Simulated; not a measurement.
# CH4FSSn at 11 levels of theory: results, times and hardware

CH4FSSn (SMILES C[S][SnH][F]) has 8 atoms, and is taken here as neutral and with spin multiplicity 2. A run at the CCSD(T)/def2-TZVPP level (210 basis functions) took 13 min, on 4 threads of an Arm Neoverse N1.

Neighbour distances include: Sn–S 2.41 Å, Sn–F 1.94 Å, C–S 1.82 Å, Sn–H 1.74 Å. Single points, run with an electronic-structure code. Settings: unrestricted; core potential. Hardware for each run: 4 threads of an Arm Neoverse N1.

| Method | Basis | Energy (hartree) | Correlation energy (hartree) | Dipole (D) | Wall time | Notes |
| --- | --- | --- | --- | --- | --- | --- |
| LDA | def2-TZVPP (210 functions) | −750.21910 | – | – | 3.0 s |  |
| BLYP-D4 | def2-TZVPP (210 functions) | −752.88210 | – | – | 6.0 s |  |
| B97M-V | def2-TZVPP (210 functions) | −752.81422 | – | – | 24 s |  |
| r²SCAN-D4 | def2-TZVPP (210 functions) | −752.94166 | – | 1.59 | 13 s | also forces |
| HSE06-D4 | def2-TZVPP (210 functions) | −752.66001 | – | – | 8.5 s |  |
| LC-ωPBE | def2-TZVPP (210 functions) | −752.78666 | – | – | 7.5 s |  |
| PBE0-D4 | def2-TZVPP (210 functions) | −752.67568 | – | – | 7.5 s |  |
| PBE-QIDH | def2-TZVPP (210 functions) | −752.36616 | – | – | 12 s | 11 frozen orbitals |
| MP2 | def2-QZVPP (386 functions) | −751.81431 | −1.17313 | – | 44 s | 11 frozen orbitals |
| RPA@PBE | def2-TZVPP (210 functions) | −751.97388 | −1.42286 | – | 14 s | 11 frozen orbitals |
| CCSD(T) | def2-TZVPP (210 functions) | −751.58907 | −0.96858 | – | 13 min | 11 frozen orbitals |

No ratio to LDA/def2-TZVPP is drawn for the higher levels, because of different settings or searches for a lower state.

The CCSD(T)/def2-TZVPP run was launched with `dft run in.yaml --threads 4 --pin off --events-out ev --progress --plain --max-ram 10444MiB`.

Each time is the wall time of a single run on a host shared with other jobs, which makes it rough. The program was a development build of December 2026, and later builds may differ in speed. Unless noted, its times include a search for a lower state from other starts. The results hold for the settings shown, and need not be converged.
